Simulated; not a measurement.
# How long does PBE0 take for Au2Br?

Au2Br has 3 atoms, and is taken here with a charge of −1 and with spin multiplicity 3, which need not be its ground state. A run at the PBE0-D4/def2-TZVPD level (143 basis functions) took 7.0 s, on 4 threads of an Arm Neoverse V2.

Neighbour distances: Au–Au 2.55 Å, Au–Br 2.38 Å. Single points, computed with an electronic-structure code. Settings: def2-TZVPD (143 functions); unrestricted; no search from other starts; core potential. Each one ran with 4 threads of an Arm Neoverse V2.

| Method | Energy (hartree) | Wall time | Notes |
| --- | --- | --- | --- |
| PBE-D4 | −2845.42152 | 2.9 s | started from an earlier run |
| r²SCAN-D4 | −2845.82270 | 8.0 s | started from an earlier run |
| PBE0-D4 | −2845.40548 | 7.0 s |  |

No ratio to PBE-D4 is drawn for r²SCAN-D4 or PBE0-D4, because of different settings or a start from an earlier run. The highest filled level lies above zero in at least one run, where the extra charge is then held only by the finite basis.

The PBE0-D4 run was launched with `dft run in.yaml --threads 4 --pin off --events-out ev --progress --plain --max-ram 3916MiB`.

Each time is the wall time of a single run on a shared host, where other jobs can slow it. The program was a development build of December 2026, and later builds may differ in speed. The results hold for the settings shown, and need not be converged.
